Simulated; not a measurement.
# The cost of calculations on SiHO2Br

SiHO2Br has 5 atoms, and is taken here as neutral and with spin multiplicity 1. A geometry optimisation at the PBE0-D4/def2-TZVP level (153 basis functions) took 54 s, on 2 threads of an Intel Xeon 6975P-C (Granite Rapids). Every run below took under a minute.

Neighbour distances at the start: Si–Br 2.30 Å, Si–O 1.80 Å, O–O 1.40 Å, O–H 0.99 Å. Geometry optimisation, run with an electronic-structure code. Settings: def2-TZVP (153 functions). PBE0-D4 took 54 s on 2 threads of an Intel Xeon 6975P-C (Granite Rapids). Result: energy −3014.15439 hartree, dipole 1.12 D.

Neighbour distances at the start: Si–Br 2.18 Å, Si–O 1.61 Å, O–O 1.32 Å, O–H 0.96 Å. Geometry optimisation, computed with an electronic-structure code. Settings: def2-SVP (83 functions). PBE-D4 took 8.0 s on 2 threads of an Intel Xeon 6975P-C (Granite Rapids). Result: energy −3013.37801 hartree, dipole 2.37 D.

The PBE0-D4/def2-TZVP run was launched with `dft run in.yaml --threads 2 --pin off --events-out ev --progress --plain --max-ram 4352MiB`.

Times are wall-clock times, each measured once on a host shared with other jobs, which makes it rough. The times of the program are those of a development build of December 2026. Unless noted, its times include a search for a lower state from other starts. Results belong to these settings; their convergence is not shown here.
